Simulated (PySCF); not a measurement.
# How long does PBE0 take for C8H17BO?

C8H17BO (SMILES CC(C)OC1BCCCC1) has 27 atoms, and is taken here as neutral and with spin multiplicity 1. An NMR calculation at the PBE0/pcSseg-1 level (255 basis functions) took 70 s in PySCF, on 1 thread of an Arm Neoverse V1. Every run below took under five minutes.

Neighbour distances include: C–O 1.41 to 1.42 Å, C–C 1.52 to 1.53 Å, B–C 1.57 to 1.58 Å, C–H 1.10 to 1.12 Å. NMR calculations, run with PySCF 2.14.0 (with in-house routines). Settings: pcSseg-1 (255 functions); density fitting. Each run used 1 thread of an Arm Neoverse V1.

| Method | Mean C shielding (ppm) | Mean H shielding (ppm) | HOMO–LUMO gap (eV) | Wall time | Notes |
| --- | --- | --- | --- | --- | --- |
| B97-2 | 145.7 | 29.43 | 5.51 | 66 s |  |
| PBE0 | 146.1 | 29.31 | 5.74 | 70 s | also field gradients |

No cost ratio is given, since the runs differ in settings.

Each time is the wall time of a single run on a host shared with other jobs, which makes it rough. The results hold for the settings shown, and need not be converged.
